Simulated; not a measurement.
How long does HSE06 take for Mg31TiS32?

The system is a supercell of composition Mg31TiS32. A run at the HSE06 level (64 atoms, 1×1×1 shifted k mesh) took 51 s, on one NVIDIA GB300 GPU and 8 threads of an Arm Neoverse V2.

Cell: 64 atoms, edges of 11.303 Å, angles of 90°, 22.56 Å³ per atom. Single points with forces, populations and analysis of states, computed with an electronic-structure code. Settings: a 1×1×1 shifted k mesh; no spin polarisation; symmetry off. Each run used one NVIDIA GB300 GPU and 8 threads of an Arm Neoverse V2.

Method  Basis        Gap (eV)  Largest force (eV/Å)  Wall time
r²SCAN  PAW, 500 eV  none      0.312                 9.2 s
HSE06   PAW, 420 eV  1.54      0.575                 51 s

No cost ratio is given, since the runs differ in settings.

The HSE06 run was launched with:
    dft run in.yaml --threads 8 --pin off --max-ram 118750MiB --runs-dir r --events-out ev --progress --plain --backend cuda --devices 0,

Each time is the wall time of a single run on a shared host, where other jobs can slow it. Other jobs may have used the GPU too. The program was a development build of December 2026, and later builds may differ in speed. Gaps lie between the cell's highest filled and lowest empty level on the k mesh. The 1×1×1 mesh is coarse, and a denser one would cost more. The results hold for the settings shown, and need not be converged.
